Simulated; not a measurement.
Timings for CH4OSi2: PBE, CCSD(T) and more

CH4OSi2 has 8 atoms, and is taken here as neutral and with spin multiplicity 1. A run at the CCSD(T)/def2-TZVPP level (202 basis functions) finished in 65 s, on 2 threads of an Arm Neoverse V2. Every run below took under five minutes.

Neighbour distances include: Si–Si 2.33 Å, Si–O 1.83 Å, Si–C 1.77 Å, C–O 1.53 Å. Single points, run with an electronic-structure code. Settings: def2-TZVPP (202 functions). Each run used 2 threads of an Arm Neoverse V2.

Method     Energy (hartree)  Correlation energy (hartree)  HOMO–LUMO gap (eV)  Wall time  Notes
PBE-D4     −694.26590        –                             –                   2.5 s
r²SCAN-D4  −694.57025        –                             –                   5.5 s
B3LYP-D4   −694.73686        –                             –                   3.3 s
PBE0-D4    −694.31716        –                             5.16                3.6 s
ωB97M-V    −694.60380        –                             –                   10 s
CCSD(T)    −693.57512        −0.70167                      –                   65 s       12 frozen orbitals

On like hardware and at like settings, r²SCAN-D4 took about 2.2 times as long as PBE-D4, ωB97M-V about 4.1 times and CCSD(T) about 26 times.

The CCSD(T) run was launched with:
    dft run in.yaml --threads 2 --pin off --events-out ev --progress --plain --max-ram 4352MiB

Each time is the wall time of a single run on a shared host, where other jobs can slow it. The times of the program are those of a development build of December 2026. Unless noted, its times include a search for a lower state from other starts. Results belong to these settings; their convergence is not shown here.
